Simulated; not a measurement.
# Timings for C2H5Zn: r²SCAN, PBE0 and more

C2H5Zn has 8 atoms, and is taken here as neutral and with spin multiplicity 2. A run at the PBE0/def2-TZVPD level (170 basis functions) needed 52 s, on 2 threads of an Intel Xeon Platinum 8488C (Sapphire Rapids). Every run below took under a minute.

Neighbour distances: Zn–C 2.18 Å, C–C 1.30 Å, Zn–H 1.51 to 1.55 Å, C–H 1.08 to 1.09 Å. Single points, computed with an electronic-structure code. Settings: unrestricted. Each one ran with 2 threads of an AMD EPYC 9R45 (Zen 5).

| Method | Basis | Energy (hartree) | Wall time | Notes |
| --- | --- | --- | --- | --- |
| r²SCAN-D4 | def2-SVP (84 functions) | −1858.08608 | 1.0 s | no search from other starts |
| HF | STO-3G (33 functions) | −1835.09378 | 1.1 s |  |

No cost ratio is given, since the runs differ in settings. ⟨S²⟩ of the unrestricted determinant reaches 2.01, against 0.75 for a pure spin state.

Another geometry was used too. Neighbour distances: Zn–C 2.04 Å, C–C 1.35 Å, Zn–H 1.64 Å, C–H 1.10 to 1.11 Å. Single point, run with an electronic-structure code. Settings: def2-TZVPD (170 functions); unrestricted. PBE0 took 52 s on 2 threads of an Intel Xeon Platinum 8488C (Sapphire Rapids). Result: energy −1858.12000 hartree.

The PBE0/def2-TZVPD run was launched with `dft run input.yaml --threads 2 --pin off --max-ram 4350MiB --events-out events.jsonl --progress --plain --runs-dir runs`.

Each time is the wall time of a single run on a host shared with other jobs, which makes it rough. The program was a development build of December 2026, and later builds may differ in speed. Unless noted, its times include a search for a lower state from other starts. The results hold for the settings shown, and need not be converged.
